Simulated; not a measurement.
# What HF and r²SCAN cost for CHGeNaSi

CHGeNaSi has 5 atoms, and is taken here as neutral and with spin multiplicity 1. A run at the r²SCAN-D4/def2-SVP level (84 basis functions) finished in 3.0 s, on 2 threads of an Intel Xeon at 2.5 GHz (Skylake/Cascade Lake). Every run below took under ten seconds.

Neighbour distances include: Ge–Si 2.77 Å, Na–Ge 3.05 Å, Ge–C 1.91 Å, Na–Si 2.87 Å. No bond of normal length joins CGeNaSi and H, which come within 2.04 Å. Single points, run with an electronic-structure code. Each run used 2 threads of an Intel Xeon at 2.5 GHz (Skylake/Cascade Lake).

| Method | Basis | Energy (hartree) | Wall time | Notes |
| --- | --- | --- | --- | --- |
| r²SCAN-D4 | def2-SVP (84 functions) | −2566.84825 | 3.0 s | no search from other starts |
| HF | STO-3G (42 functions) | −2534.91946 | 0.68 s |  |

No ratio is drawn from the two times, since the runs differ in settings.

The r²SCAN-D4/def2-SVP run was launched with `dft run input.yaml --threads 2 --pin off --max-ram 4350MiB --events-out events.jsonl --progress --plain --runs-dir runs`.

Each time is the wall time of a single run on a shared host, where other jobs can slow it. The program was a development build of December 2026, and later builds may differ in speed. Unless noted, its times include a search for a lower state from other starts. Results belong to these settings; their convergence is not shown here.
